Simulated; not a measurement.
# B2NH3SO2 at 11 levels of theory: results, times and hardware

B2NH3SO2 has 9 atoms, and is taken here as neutral and with spin multiplicity 1. A run at the CCSD(T)/def2-TZVPP level (239 basis functions) took 2.2 min, on 4 threads of an Arm Neoverse V2. Every run below took under five minutes.

Neighbour distances include: B–S 1.79 Å, B–O 1.34 to 1.41 Å, B–N 1.43 to 1.44 Å, B–B 1.87 Å. Single points, run with an electronic-structure code. Each run used 4 threads of an Arm Neoverse V2.

| Method | Basis | Energy (hartree) | Correlation energy (hartree) | HOMO–LUMO gap (eV) | Dipole (D) | Wall time | Notes |
| --- | --- | --- | --- | --- | --- | --- | --- |
| LDA | def2-TZVPP (239 functions) | −651.81025 | – | 5.79 | – | 1.1 s |  |
| BLYP-D4 | def2-TZVPP (239 functions) | −655.18989 | – | 5.70 | – | 2.0 s |  |
| B97M-V | def2-TZVPP (239 functions) | −655.10938 | – | 6.46 | – | 7.5 s |  |
| r²SCAN-D4 | def2-TZVPP (239 functions) | −655.08119 | – | 6.63 | 2.87 | 4.5 s | also forces |
| BHLYP-D4 | def2-TZVPP (239 functions) | −655.12149 | – | 9.71 | – | 2.5 s |  |
| HSE06-D4 | def2-TZVPP (239 functions) | −654.79685 | – | 7.27 | – | 2.8 s |  |
| PBE0-D4 | def2-TZVPP (239 functions) | −654.81697 | – | 8.03 | – | 2.5 s |  |
| B2PLYP | def2-TZVPP (239 functions) | −654.92930 | – | – | – | 4.7 s | 10 frozen orbitals |
| MP2 | def2-QZVPP (445 functions) | −654.30543 | −1.10866 | – | – | 15 s | 10 frozen orbitals |
| RPA@PBE | def2-TZVPP (239 functions) | −654.71791 | −1.61131 | – | – | 4.3 s | 10 frozen orbitals |
| CCSD(T) | def2-TZVPP (239 functions) | −654.27250 | −1.09884 | – | – | 2.2 min | 10 frozen orbitals |

At the same numerical settings on the same kind of machine, B2PLYP/def2-TZVPP took about 4.3 times as long as LDA/def2-TZVPP, RPA@PBE/def2-TZVPP about 3.9 times and CCSD(T)/def2-TZVPP about 120 times. No ratio to LDA/def2-TZVPP is drawn for r²SCAN-D4/def2-TZVPP or MP2/def2-QZVPP, since the runs differ in settings.

The CCSD(T)/def2-TZVPP run was launched with `dft run in.yaml --threads 4 --pin off --events-out ev --progress --plain --max-ram 10444MiB`.

Each time is the wall time of a single run on a host shared with other jobs, which makes it rough. The times of the program are those of a development build of December 2026. Unless noted, its times include a search for a lower state from other starts. Results belong to these settings; their convergence is not shown here.
